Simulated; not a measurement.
# The cost of calculations on Li3Pt

The system is a periodic cell of composition Li3Pt. A run at the r²SCAN level (4 atoms, 14×14×14 k mesh) finished in 54 s, on 1 thread of an AMD EPYC 9R45 (Zen 5).

Cell: 4 atoms, edges of 4.301, 4.298 and 4.285 Å, angles of 60.1°, 60.1° and 59.8°, 14.00 Å³ per atom. Single points with forces, stress, bands on a path, DOS, Bader charges, populations and fields on a grid, run with an electronic-structure code. Settings: a 14×14×14 k mesh; no spin polarisation. Hardware for each run: 1 thread of an AMD EPYC 9R45 (Zen 5).
- PBE (plane waves to 420 eV with PAW): 49 s; no gap, pressure 0.0 GPa
- r²SCAN (plane waves to 500 eV with PAW): 54 s; no gap, pressure −1.0 GPa

No ratio is drawn from the two times, since the runs differ in settings.

The r²SCAN run was launched with `dft run input.yaml --threads 1 --pin off --max-ram 2560MiB --backend cpu --events-out ev --progress --plain --runs-dir out`.

Each time is the wall time of a single run on a host shared with other jobs, which makes it rough. The times of the program are those of a development build of December 2026. The results hold for the settings shown, and need not be converged.
